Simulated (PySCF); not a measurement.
C4H5N: results and run times by method

C4H5N (SMILES [C-]#[N+]C1CC1) has 10 atoms, and is taken here as neutral and with spin multiplicity 1. An NMR calculation at the PBE0/pcSseg-2 level (250 basis functions) finished in 48 s in PySCF, on 1 thread of an Arm Neoverse N1. Every run below took under a minute.

Neighbour distances: C–N 1.17 to 1.39 Å, C–C 1.50 Å, C–H 1.08 Å. NMR calculations, run with PySCF 2.14.0 (with in-house routines). Settings: pcSseg-2 (250 functions); density fitting. Each one ran with 1 thread of an Arm Neoverse N1.

Method   Mean C shielding (ppm)  Mean H shielding (ppm)  HOMO–LUMO gap (eV)  Wall time  Notes
KT3      132.6                   30.50                   6.48                48 s
B97-2    130.5                   30.53                   8.37                38 s
PBE0     130.1                   30.42                   8.66                48 s       also field gradients and fields on a grid
ωB97X-D  130.0                   30.53                   12.24               47 s

With matching settings and hardware, ωB97X-D took about as long as KT3. No ratio to KT3 is drawn for PBE0, since the runs differ in settings.

Each time is the wall time of a single run on a host shared with other jobs, which makes it rough. Results belong to these settings; their convergence is not shown here.
